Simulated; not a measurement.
# C4H9BOS at 2 levels of theory: results, times and hardware

C4H9BOS (SMILES BC1CCOC1S) has 16 atoms, and is taken here as neutral and with spin multiplicity 1. A run at the r²SCAN-D4/def2-SVP level (147 basis functions) needed 6.3 s, on 2 threads of an Intel Xeon at 2.5 GHz (Skylake/Cascade Lake). Every run below took under ten seconds.

Neighbour distances include: C–S 1.87 Å, C–O 1.38 to 1.43 Å, C–C 1.53 to 1.54 Å, B–C 1.58 Å. Single points, computed with an electronic-structure code. Each one ran with 2 threads of an Intel Xeon at 2.5 GHz (Skylake/Cascade Lake).
- r²SCAN-D4 (def2-SVP, 147 functions; no search from other starts): 6.3 s; energy −655.57152 hartree, HOMO–LUMO gap 3.60 eV
- HF (STO-3G, 48 functions): 1.0 s; energy −646.25881 hartree

No cost ratio is given, since the runs differ in settings.

The r²SCAN-D4/def2-SVP run was launched with `dft run input.yaml --threads 2 --pin off --max-ram 5220MiB --events-out events.jsonl --progress --plain --runs-dir runs`.

Times are wall-clock times, each measured once on a shared host, where other jobs can slow it. The times of the program are those of a development build of December 2026. Unless noted, its times include a search for a lower state from other starts. The results hold for the settings shown, and need not be converged.
